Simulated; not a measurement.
# What LDA and CCSD(T) cost for Si3S4

Si3S4 has 7 atoms, and is taken here as neutral and with spin multiplicity 1. A run at the CCSD(T)/def2-SVP level (126 basis functions) took 7.0 s, on 4 threads of an Arm Neoverse V2, building on an earlier run. Every run below took under a minute.

Neighbour distances: Si–S 1.97 to 2.35 Å. Single points, run with an electronic-structure code. Settings: no search from other starts. Hardware for each run: 4 threads of an Arm Neoverse V2.

| Method | Basis | Energy (hartree) | Correlation energy (hartree) | HOMO–LUMO gap (eV) | Wall time | Notes |
| --- | --- | --- | --- | --- | --- | --- |
| LDA | def2-TZVP (259 functions) | −2452.60268 | – | 1.20 | 2.0 s | started from an earlier run |
| BLYP-D4 | def2-TZVP (259 functions) | −2461.52950 | – | 1.18 | 3.6 s | started from an earlier run |
| B97M-V | def2-TZVP (259 functions) | −2460.85898 | – | 1.47 | 14 s | started from an earlier run |
| r²SCAN-D4 | def2-TZVP (259 functions) | −2461.30606 | – | 1.42 | 9.0 s | started from an earlier run |
| HF | STO-3G (63 functions) | −2429.55451 | – | 7.94 | 0.30 s |  |
| PBE0-D4 | def2-TZVP (259 functions) | −2460.58845 | – | 2.85 | 8.5 s | started from an earlier run |
| MP2 | def2-TZVP (259 functions) | −2458.10697 | −0.98040 | – | 6.5 s | 35 frozen orbitals; started from an earlier run |
| CCSD(T) | def2-SVP (126 functions) | −2457.11311 | −0.85047 | – | 7.0 s | 35 frozen orbitals; started from an earlier run |

No ratio to LDA/def2-TZVP is drawn for the higher levels, because of different settings or a start from an earlier run.

The CCSD(T)/def2-SVP run was launched with `dft run in.yaml --threads 4 --pin off --events-out ev --progress --plain --max-ram 4787MiB`.

Times are wall-clock times, each measured once on a host shared with other jobs, which makes it rough. The times of the program are those of a development build of December 2026. The results hold for the settings shown, and need not be converged.
